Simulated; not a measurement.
# What PBE and r²SCAN cost for KSb2

The system is a crystal of composition KSb2. A relaxation of cell and atoms at the r²SCAN level (3 atoms, 6×6×6 k mesh) finished in 1.8 min, on 1 thread of an Arm Neoverse V2.

Starting cell: 3 atoms, space group I4/mmm, edges of 6.266 Å, angles of 138.6°, 138.6° and 59.9°, 35.45 Å³ per atom. Relaxations of cell and atoms, computed with an electronic-structure code. Settings: a 6×6×6 k mesh; no spin polarisation. Each run used 1 thread of an Arm Neoverse V2.

| Method | Basis | Relaxed volume (Å³/atom) | Gap (eV) | Wall time |
| --- | --- | --- | --- | --- |
| PBE | PAW, 420 eV | 34.29 | none | 36 s |
| r²SCAN | PAW, 500 eV | 33.95 | none | 1.8 min |

No cost ratio is given, since the runs differ in settings.

The r²SCAN run was launched with `dft run input.yaml --threads 1 --pin off --max-ram 3072MiB --backend cpu --events-out ev --progress --plain --runs-dir out`.

Each time is the wall time of a single run on a host shared with other jobs, which makes it rough. The program was a development build of December 2026, and later builds may differ in speed. The results hold for the settings shown, and need not be converged.
